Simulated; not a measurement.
# Al15BN16 at 2 levels of theory: results, times and hardware

The system is a periodic cell of composition Al15BN16. A run at the HSE06 level (96 atoms, 1×1×1 k mesh) took 21 s, on one NVIDIA GB300 GPU and 8 threads of an Arm Neoverse V2. Every run below took under a minute.

Cell: 96 atoms, space group Pm, edges of 9.205, 10.693 and 9.885 Å, angles of 90°, 10.13 Å³ per atom. Single point with forces, populations and analysis of states, computed with an electronic-structure code. Settings: plane waves to 420 eV with PAW; a 1×1×1 k mesh; no spin polarisation. HSE06 took 21 s on one NVIDIA GB300 GPU and 8 threads of an Arm Neoverse V2. Result: gap 5.60 eV, largest force 0.285 eV/Å.

Starting cell: 96 atoms, space group P1, edges of 9.238, 10.668 and 9.873 Å, angles of 90°, 10.14 Å³ per atom. Relaxation of the atoms and part of the cell, computed with an electronic-structure code. Further output: populations. Settings: plane waves to 420 eV with PAW; a 1×1×1 shifted k mesh; no spin polarisation. PBEsol took 8.0 s on one NVIDIA GB300 GPU and 8 threads of an Arm Neoverse V2. Result: relaxed volume 10.13 Å³/atom, gap 5.47 eV.

Each time is the wall time of a single run on a shared host, where other jobs can slow it. Other jobs may have used the GPU too. The times of the program are those of a development build of December 2026. Gaps are read on the k mesh, which can miss the band edges. The results hold for the settings shown, and need not be converged.
